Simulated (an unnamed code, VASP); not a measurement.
# Nb: results and run times by method

The system is a periodic cell of composition Nb. A run at the PBE0 level (1 atom, 1×1×1 k mesh) needed 29 s in the unnamed code, on 4 threads of an Intel Xeon 6975P-C (Granite Rapids).

Cell: 1 atom, edges of 14.000, 14.400 and 14.800 Å, angles of 90°. Single points, run with the unnamed code. Settings: a 1×1×1 k mesh; spin-polarised; symmetry off.

| Method | Basis | Gap (eV) | Net moment (μB) | Wall time | Hardware | Notes |
| --- | --- | --- | --- | --- | --- | --- |
| PBE | PAW (another set), 420 eV | none | 5.00 | 25 s | 4 threads, Arm Neoverse V2 |  |
| r²SCAN | PAW (another set), 500 eV | 0.62 | 5.00 | 13 min | 4 threads, Arm Neoverse V2 |  |
| PBE0 | PAW (another set), 420 eV | 2.70 | 5.00 | 29 s | 4 threads, Intel Xeon 6975P-C (Granite Rapids) | also fields on a grid |
| r²SCAN0 | PAW (another set), 500 eV | 3.05 | 5.00 | 10 min | 4 threads, Arm Neoverse V2 |  |
| r²SCANh | PAW (another set), 500 eV | 1.60 | 5.00 | 7.5 min | 4 threads, Arm Neoverse V2 |  |

No ratio to PBE is drawn for the higher levels, since the runs differ in hardware or settings. PBE0 gives a gap of 2.70 eV where PBE gives none.

The cell is the same as above. Single points with populations, computed with VASP 6.6.1. Settings: a 1×1×1 k mesh; spin-polarised; symmetry off.

| Method | Basis | Gap (eV) | Net moment (μB) | Hardware | Notes |
| --- | --- | --- | --- | --- | --- |
| PBE | PAW (Nb_sv), 400 eV | 0.06 | 5.00 | 1 MPI rank, Intel Xeon (Emerald Rapids) | also fields on a grid |
| r²SCAN | PAW (Nb_sv), 440 eV | 0.60 | 5.00 | 1 MPI rank, Intel Xeon |  |
| r²SCANh | PAW (Nb_sv), 440 eV | 1.58 | 5.00 | 1 MPI rank, Intel Xeon |  |

The PBE0 run was launched with `dft run input.yaml --threads 4 --pin off --max-ram 10240MiB --backend cpu --events-out ev --progress --plain --runs-dir out`.

Times are wall-clock times, each measured once on a host shared with other jobs, which makes it rough. The unnamed code was a development build of December 2026, and later builds may differ in speed. With spin, its times can include a search for a lower state. Gaps lie between the cell's highest filled and lowest empty level on the k mesh. The results hold for the settings shown, and need not be converged.
